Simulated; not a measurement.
# C3H6SeSi: results and run times by method

C3H6SeSi (SMILES CC1=C([SiH3])[Se]1) has 11 atoms, and is taken here as neutral and with spin multiplicity 1. A run at the CCSD(T)/def2-TZVPP level (267 basis functions) finished in 2.5 min, on 4 threads of an Intel Xeon Platinum 8488C (Sapphire Rapids). Every run below took under five minutes.

Neighbour distances include: C–Se 1.96 to 2.04 Å, Si–C 1.83 Å, C–C 1.28 to 1.46 Å, Si–H 1.48 to 1.49 Å. Single points, run with an electronic-structure code. Each run used 4 threads of an Intel Xeon Platinum 8488C (Sapphire Rapids).

| Method | Basis | Energy (hartree) | Correlation energy (hartree) | HOMO–LUMO gap (eV) | Dipole (D) | Wall time | Notes |
| --- | --- | --- | --- | --- | --- | --- | --- |
| PBE-D4 | def2-TZVPP (267 functions) | −2808.29570 | – | 2.71 | 2.59 | 2.1 s | also forces |
| r²SCAN-D4 | def2-TZVPP (267 functions) | −2808.84765 | – | 3.05 | 2.80 | 3.7 s | also forces |
| B3LYP-D4 | def2-TZVPP (267 functions) | −2809.03524 | – | 4.28 | 2.65 | 4.8 s | also forces |
| PBE0-D4 | def2-TZVPP (267 functions) | −2808.41156 | – | 4.69 | – | 3.1 s |  |
| ωB97X-V | def2-TZVPP (267 functions) | −2808.65219 | – | 9.03 | – | 7.0 s |  |
| B2PLYP | def2-TZVPP (267 functions) | −2808.34901 | – | – | – | 6.0 s | 17 frozen orbitals |
| MP2 | def2-QZVPP (510 functions) | −2807.13932 | −1.22366 | – | – | 27 s | 17 frozen orbitals |
| CCSD(T) | def2-TZVPP (267 functions) | −2806.81312 | −0.95921 | – | – | 2.5 min | 17 frozen orbitals |

On like hardware and at like settings, r²SCAN-D4/def2-TZVPP took about 1.7 times as long as PBE-D4/def2-TZVPP, and B3LYP-D4/def2-TZVPP about 2.2 times. No ratio to PBE-D4/def2-TZVPP is drawn for the other higher levels, since the runs differ in settings.

The CCSD(T)/def2-TZVPP run was launched with `dft run in.yaml --threads 4 --pin off --events-out ev --progress --plain --max-ram 10444MiB`.

Times are wall-clock times, each measured once on a host shared with other jobs, which makes it rough. The times of the program are those of a development build of December 2026. Unless noted, its times include a search for a lower state from other starts. The results hold for the settings shown, and need not be converged.
